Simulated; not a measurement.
FeO3: results and run times by method

FeO3 has 4 atoms, and is taken here as neutral and with spin multiplicity 1. A run at the PBE0-D4/def2-TZVP level (138 basis functions) needed 6.5 s, on 4 threads of an Intel Xeon at 2.5 GHz, building on an earlier run.

Neighbour distances: Fe–O 1.70 to 2.30 Å, O–O 1.40 to 1.43 Å. Single points, computed with an electronic-structure code. Settings: def2-TZVP (138 functions); no search from other starts; started from an earlier run. Each one ran with 4 threads of an Intel Xeon at 2.5 GHz.

Method     Energy (hartree)  HOMO–LUMO gap (eV)  Dipole (D)  Wall time  Notes
LDA        −1485.25340       –                   –           1.7 s
PBE-D4     −1488.82414       –                   3.37        2.9 s      also forces
B97M-V     −1488.88671       0.73                –           14 s
r²SCAN-D4  −1489.11934       0.27                –           4.0 s
PBE0-D4    −1488.75461       3.22                –           6.5 s

No ratio to PBE-D4 is drawn for B97M-V, r²SCAN-D4 or PBE0-D4, since the runs differ in settings.

The PBE0-D4 run was launched with:
    dft run in.yaml --threads 4 --pin off --events-out ev --progress --plain --max-ram 3916MiB

Times are wall-clock times, each measured once on a host shared with other jobs, which makes it rough. The program was a development build of December 2026, and later builds may differ in speed. Results belong to these settings; their convergence is not shown here.
